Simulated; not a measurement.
# How long does CCSD(T) take for C7H13AlO2?

C7H13AlO2 has 23 atoms, and is taken here as neutral and with spin multiplicity 1. A run at the CCSD(T)/cc-pVDZ level (209 basis functions) took 15 s, on one NVIDIA H100 GPU and 2 threads of an AMD EPYC 7R13 (Zen 3). Every run below took under a minute.

Neighbour distances include: Al–O 1.88 Å, Al–C 1.97 Å, C–O 1.29 Å, C–C 1.41 to 1.51 Å. Single points, run with an electronic-structure code. Settings: no search from other starts. Each run used one NVIDIA H100 GPU and 2 threads of an AMD EPYC 7R13 (Zen 3).

| Method | Basis | Energy (hartree) | Correlation energy (hartree) | HOMO–LUMO gap (eV) | Dipole (D) | Wall time | Notes |
| --- | --- | --- | --- | --- | --- | --- | --- |
| BLYP-D4 | def2-TZVP (394 functions) | −667.62464 | – | 2.72 | – | 10 s | started from an earlier run |
| PBE-D4 | def2-TZVP (394 functions) | −667.09132 | – | 2.73 | – | 15 s | started from an earlier run |
| r²SCAN-D4 | def2-TZVP (394 functions) | −667.48637 | – | 3.10 | 4.38 | 14 s | started from an earlier run; also forces |
| HF | 6-31G (120 functions) | −664.21066 | – | 11.24 | – | 6.0 s |  |
| B3LYP-D4 | 6-31G (120 functions) | −667.48437 | – | 4.41 | – | 7.0 s |  |
| PBE0-D4 | def2-TZVP (394 functions) | −667.14609 | – | 4.78 | 4.43 | 17 s | started from an earlier run; also forces |
| r²SCANh-D4 | def2-TZVP (394 functions) | −667.46229 | – | 3.86 | – | 14 s | started from an earlier run |
| MP2 | def2-TZVP (394 functions) | −666.25860 | −1.67801 | – | – | 15 s | 14 frozen orbitals; started from an earlier run |
| RPA@PBE | def2-TZVP (394 functions) | −667.19378 | −2.72536 | – | – | 14 s | 14 frozen orbitals; started from an earlier run |
| CCSD(T) | cc-pVDZ (209 functions) | −665.96922 | −1.53305 | – | – | 15 s | 14 frozen orbitals |

No ratio to PBE-D4/def2-TZVP is drawn for the higher levels, because of different settings or a start from an earlier run. A busy host probably lengthened these runs.

The CCSD(T)/cc-pVDZ run was launched with `dft run in.yaml --threads 2 --pin off --events-out ev --progress --plain --max-ram 32768MiB --backend cuda --devices 0, --max-vram 18GiB`.

Each time is the wall time of a single run on a shared host, where other jobs can slow it. Other jobs may have used the GPU too. The times of the program are those of a development build of December 2026. The results hold for the settings shown, and need not be converged.
